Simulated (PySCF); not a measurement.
# Timings for C2H6O2Y: ωB97X and CAM-B3LYP

C2H6O2Y has 11 atoms, and is taken here with a charge of +1 and with spin multiplicity 1. A run at the CAM-B3LYP level (117 basis functions) needed 7.8 s in PySCF, on 2 threads of an Arm Neoverse V2, building on an earlier run. Every run below took under ten seconds.

Neighbour distances: Y–O 1.94 Å, C–O 1.40 Å, C–H 1.10 Å. Single points with forces, run with PySCF 2.14.0. Settings: Y def2-SVP with ECP28, O def2-SVP, C def2-SVP, H def2-SVP (117 functions); density fitting; started from an earlier run. Each one ran with 2 threads of an Arm Neoverse V2.

| Method | Energy (hartree) | HOMO–LUMO gap (eV) | Wall time |
| --- | --- | --- | --- |
| CAM-B3LYP | −268.15512 | 7.41 | 7.8 s |
| ωB97X | −268.22906 | 9.80 | 8.0 s |

No ratio is drawn from the two times, because of a start from an earlier run.

The CAM-B3LYP run was launched with `OMP_NUM_THREADS=2 python run.py`.

Each time is the wall time of a single run on a shared host, where other jobs can slow it. The results hold for the settings shown, and need not be converged.
